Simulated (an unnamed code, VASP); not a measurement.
# KCdI3 at 4 levels of theory: results, times and hardware

The system is a crystal of composition KCdI3. A run at the HSE06 level (5 atoms, 2×2×2 k mesh) needed 4.7 min in VASP, with 1 MPI rank on an Intel Xeon.

Cell: 5 atoms, space group Pm-3m, edges of 5.937 Å, angles of 90°, 41.85 Å³ per atom. Single points, computed with VASP 6.6.1. Settings: no spin polarisation.

| Method | Basis | k mesh | Gap (eV) | Pressure (GPa) | Wall time | Hardware |
| --- | --- | --- | --- | --- | --- | --- |
| PBE | PAW (Cd, I, K_sv), 520 eV | 4×4×4 | none | 0.6 | 38 s | 1 MPI rank, Intel Xeon 6975P-C (Granite Rapids) |
| r²SCAN | PAW (Cd, I, K_sv), 550 eV | 4×4×4 | 0.17 | 0.1 | 3.7 min | 1 MPI rank, AMD EPYC (Zen 5) |
| HSE06 | PAW (Cd, I, K_sv), 400 eV | 2×2×2 | 0.56 | 0.2 | 4.7 min | 1 MPI rank, Intel Xeon |

No ratio to PBE is drawn for r²SCAN or HSE06, since the runs differ in hardware and settings. The times of r²SCAN and HSE06 include a first step with PBE, which took 52 s and 20 s.

The cell is the same as above. Single points with forces, stress and bands on a path, run with the unnamed code. Settings: a 4×4×4 k mesh; no spin polarisation.

| Method | Basis | Gap (eV) | Pressure (GPa) |
| --- | --- | --- | --- |
| PBE | PAW, 420 eV | none | 0.6 |
| r²SCAN | PAW, 500 eV | 0.18 | 0.0 |
| HSE06 | PAW, 420 eV | 0.59 | 0.1 |

No ratio to PBE is drawn for r²SCAN or HSE06, since the runs differ in hardware or settings. HSE06 gives a gap of 0.59 eV where PBE gives none.

Starting cell: 5 atoms, space group Pm-3m, edges of 5.861 Å, angles of 90°, 40.27 Å³ per atom. Relaxation of cell and atoms, computed with VASP 6.6.1. Settings: plane waves to 550 eV with PAW (Cd, I, K_sv); a 4×4×4 k mesh; no spin polarisation. r²SCAN+rVV10 took 15 min with 1 MPI rank on an Intel Xeon. Result: relaxed volume 41.05 Å³/atom, gap 0.18 eV.

The time of r²SCAN+rVV10 includes a first relaxation with PBE, which took 1.7 min.

Each step of the HSE06 (VASP) run was launched with `mpirun -np 1 vasp_std > vasp.out`.

Each time is the wall time of a single run on a host shared with other jobs, which makes it rough. Gaps are read on the k mesh, which can miss the band edges. The results hold for the settings shown, and need not be converged.
